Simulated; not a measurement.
MgNb2O5: results and run times by method

The system is a crystal of composition MgNb2O5. A run at the r²SCAN level (16 atoms, 8×8×4 k mesh) took 1.8 min, on 1 thread of an Intel Xeon Platinum 8259CL (Cascade Lake). Every run below took under five minutes.

Cell: 16 atoms, space group Cmcm, edges of 5.193, 5.193 and 10.281 Å, angles of 90°, 90° and 133.7°, 12.53 Å³ per atom. Single points with forces and stress, run with an electronic-structure code. Settings: an 8×8×4 k mesh; no spin polarisation. Each run used 1 thread of an Intel Xeon Platinum 8259CL (Cascade Lake).

Method  Basis        Gap (eV)  Pressure (GPa)  Largest force (eV/Å)  Wall time  Notes
PBE     PAW, 420 eV  none      0.0             0.008                 4.0 min    also bands on a path, DOS and populations
r²SCAN  PAW, 500 eV  none      −3.8            0.152                 1.8 min

No ratio is drawn from the two times, since the runs differ in settings.

The r²SCAN run was launched with:
    dft run input.yaml --threads 1 --pin off --max-ram 2560MiB --backend cpu --events-out ev --progress --plain --runs-dir out

Each time is the wall time of a single run on a shared host, where other jobs can slow it. The times of the program are those of a development build of December 2026. The results hold for the settings shown, and need not be converged.
